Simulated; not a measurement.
How long does B3LYP take for SnH4SOCl2?

SnH4SOCl2 has 9 atoms, and is taken here as neutral and with spin multiplicity 1. A geometry optimisation at the B3LYP/def2-SVP level (114 basis functions) finished in 72 s, on 4 threads of an Arm Neoverse V1. Every run below took under five minutes.

Neighbour distances at the start include: Sn–Cl 2.36 Å, Sn–S 2.43 Å, Sn–O 1.98 Å, S–H 1.36 Å. No bond of normal length joins SnH2SOCl2 and H2, which come within 2.54 Å. Geometry optimisation, computed with an electronic-structure code. Settings: def2-SVP (114 functions); core potential. B3LYP took 72 s on 4 threads of an Arm Neoverse V1. Result: energy −1610.25723 hartree, dipole 0.58 D.

Neighbour distances at the start include: Sn–Cl 2.36 to 2.37 Å, Sn–S 2.43 Å, Sn–O 2.00 Å, S–H 1.37 Å. No bond of normal length joins SnH2SOCl2 and H2, which come within 2.33 Å. Geometry optimisation, computed with an electronic-structure code. Settings: def2-SVP (114 functions); core potential. PBE took 60 s on 2 threads of an Intel Xeon 6975P-C (Granite Rapids). Result: energy −1609.50347 hartree, dipole 1.13 D.

The B3LYP run was launched with:
    dft run input.yaml --threads 4 --pin off --max-ram 5120MiB --backend cpu --events-out ev --progress --plain --runs-dir out

Times are wall-clock times, each measured once on a shared host, where other jobs can slow it. The program was a development build of December 2026, and later builds may differ in speed. Unless noted, its times include a search for a lower state from other starts. Results belong to these settings; their convergence is not shown here.
